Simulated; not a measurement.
# Ga3As3 at 5 levels of theory: results, times and hardware

Ga3As3 has 6 atoms, and is taken here with a charge of +1 and with spin multiplicity 2. A run at the MP2/def2-SVP level (192 basis functions) took 23 s, on 4 threads of an Arm Neoverse V2, building on an earlier run. Every run below took under a minute.

Neighbour distances: As–As 2.47 Å, Ga–As 2.48 to 2.97 Å, Ga–Ga 2.56 to 2.86 Å. Single points, computed with an electronic-structure code. Settings: def2-SVP (192 functions); unrestricted; no search from other starts; started from an earlier run. Hardware for each run: 4 threads of an Arm Neoverse V2.

| Method | Energy (hartree) | Correlation energy (hartree) | Wall time | Notes |
| --- | --- | --- | --- | --- |
| LDA | −12461.63685 | – | 3.5 s |  |
| PBE-D4 | −12478.69209 | – | 8.0 s | also forces |
| r²SCAN-D4 | −12480.50247 | – | 20 s |  |
| PBE0-D4 | −12478.97660 | – | 18 s |  |
| MP2 | −12471.94359 | −1.30937 | 23 s | 54 frozen orbitals |

No ratio to PBE-D4 is drawn for r²SCAN-D4, PBE0-D4 or MP2, since the runs differ in settings. ⟨S²⟩ of the unrestricted determinant reaches 0.90, against 0.75 for a pure spin state.

The MP2 run was launched with `dft run in.yaml --threads 4 --pin off --events-out ev --progress --plain --max-ram 4787MiB`.

Each time is the wall time of a single run on a shared host, where other jobs can slow it. The times of the program are those of a development build of December 2026. The results hold for the settings shown, and need not be converged.
